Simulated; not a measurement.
# The cost of calculations on BSi2PH8

BSi2PH8 (SMILES B[SiH2]P[SiH3]) has 12 atoms, and is taken here as neutral and with spin multiplicity 1. A run at the r²SCAN-D4/def2-SVP level (108 basis functions) needed 1.0 s, on 2 threads of an Intel Xeon 6975P-C (Granite Rapids). Every run below took under ten seconds.

Neighbour distances include: Si–P 2.23 to 2.28 Å, B–Si 1.93 Å, P–H 1.38 Å, Si–H 1.46 to 1.47 Å. Single points, run with an electronic-structure code. Each run used 2 threads of an Intel Xeon 6975P-C (Granite Rapids).

| Method | Basis | Energy (hartree) | HOMO–LUMO gap (eV) | Wall time | Notes |
| --- | --- | --- | --- | --- | --- |
| r²SCAN-D4 | def2-SVP (108 functions) | −949.54708 | 3.49 | 1.0 s | no search from other starts |
| HF | STO-3G (40 functions) | −937.13287 | – | 0.14 s |  |

No ratio is drawn from the two times, since the runs differ in settings.

The r²SCAN-D4/def2-SVP run was launched with `dft run input.yaml --threads 2 --pin off --max-ram 4350MiB --events-out events.jsonl --progress --plain --runs-dir runs`.

Times are wall-clock times, each measured once on a shared host, where other jobs can slow it. The program was a development build of December 2026, and later builds may differ in speed. Unless noted, its times include a search for a lower state from other starts. The results hold for the settings shown, and need not be converged.
